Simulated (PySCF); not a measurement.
# How long does PBE0 take for C5H8Br2Cl2?

C5H8Br2Cl2 (SMILES CC(Cl)(Br)CC(C)(Cl)Br) has 17 atoms, and is taken here as neutral and with spin multiplicity 1. A run at the PBE0/def2-SVP level (210 basis functions) finished in 20 s in PySCF, on 1 thread of an AMD EPYC 7B13 (Zen 3).

Neighbour distances: C–Br 1.99 Å, C–Cl 1.81 Å, C–C 1.51 to 1.53 Å, C–H 1.09 Å. Single points, run with PySCF 2.14.0 (with in-house routines). Settings: density fitting. Hardware for each run: 1 thread of an AMD EPYC 7B13 (Zen 3).

| Method | Basis | Energy (hartree) | HOMO–LUMO gap (eV) | Dipole (D) | Wall time | Notes |
| --- | --- | --- | --- | --- | --- | --- |
| HSE06 | cc-pVDZ (200 functions) | −6262.91395 | 6.31 | 1.31 | 31 s | continuum solvent, cyclohexane |
| PBE0 | def2-SVP (210 functions) | −6261.88351 | 7.23 | 1.38 | 20 s | continuum solvent, acetonitrile |

No ratio is drawn from the two times, since the runs differ in settings.

Times are wall-clock times, each measured once on a shared host, where other jobs can slow it. Results belong to these settings; their convergence is not shown here.
